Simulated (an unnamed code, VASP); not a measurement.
# The cost of calculations on ScSn23O47

The system is a supercell of composition ScSn23O47 with a charge of −1 per cell. A run at the HSE06 level (71 atoms, 1×1×1 k mesh) needed 53 s in the unnamed code, on 8 threads of an Intel Xeon 6975P-C (Granite Rapids), building on an earlier run.

Cell: 71 atoms, edges of 9.655, 9.655 and 9.714 Å, angles of 90°, 12.75 Å³ per atom. Single points with forces, computed with the unnamed code. Settings: no spin polarisation. Hardware for each run: 8 threads of an Intel Xeon 6975P-C (Granite Rapids).

| Method | Basis | k mesh | Gap (eV) | Largest force (eV/Å) | Wall time | Notes |
| --- | --- | --- | --- | --- | --- | --- |
| PBE | PAW (an earlier set), 420 eV | 2×2×2 shifted | 1.00 | 0.641 | 28 s | started from an earlier run; also populations and analysis of states |
| r²SCAN | PAW (an earlier set), 500 eV | 1×1×1 | 1.94 | 0.327 | 6.9 s |  |
| HSE06 | PAW (an earlier set), 420 eV | 1×1×1 | 2.19 | 0.408 | 53 s | started from an earlier run; also populations and analysis of states |

No ratio to PBE is drawn for r²SCAN or HSE06, since the runs differ in settings. At one k point in this cell, the results of HSE06 may be off.

The cell is the same as above. Single point with forces and stress, run with VASP 6.6.1. Settings: plane waves to 580 eV with PAW (O, Sc_sv, Sn_d); a 1×1×1 k mesh; no spin polarisation. Result: largest force 0.353 eV/Å.

The HSE06 run was launched with `dft run input.yaml --threads 8 --pin off --max-ram 19783MiB --backend cpu --events-out ev --progress --plain --runs-dir out`.

Times are wall-clock times, each measured once on a shared host, where other jobs can slow it. The times of the unnamed code are those of a development build of December 2026. Gaps lie between the cell's highest filled and lowest empty level on the k mesh. Results belong to these settings; their convergence is not shown here.
